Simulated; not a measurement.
# Timings for CH3BrTe: HF and r²SCAN

CH3BrTe has 6 atoms, and is taken here as neutral and with spin multiplicity 1. A run at the r²SCAN-D4/def2-SVP level (87 basis functions) needed 3.9 s, on 1 thread of an Intel Xeon at 2.5 GHz (Skylake/Cascade Lake). Every run below took under ten seconds.

Neighbour distances: Te–Br 2.58 Å, C–Br 1.96 Å, C–H 1.08 to 1.09 Å. Single points, run with an electronic-structure code. Each one ran with 1 thread of an Intel Xeon at 2.5 GHz (Skylake/Cascade Lake).
- r²SCAN-D4 (def2-SVP, 87 functions; no search from other starts; core potential): 3.9 s; energy −2881.75979 hartree
- HF (STO-3G, 53 functions): 1.7 s; energy −9130.89250 hartree

No ratio is drawn from the two times, since the runs differ in settings.

The r²SCAN-D4/def2-SVP run was launched with `dft run input.yaml --threads 1 --pin off --max-ram 2610MiB --events-out events.jsonl --progress --plain --runs-dir runs`.

Times are wall-clock times, each measured once on a shared host, where other jobs can slow it. The times of the program are those of a development build of December 2026. Unless noted, its times include a search for a lower state from other starts. The results hold for the settings shown, and need not be converged.
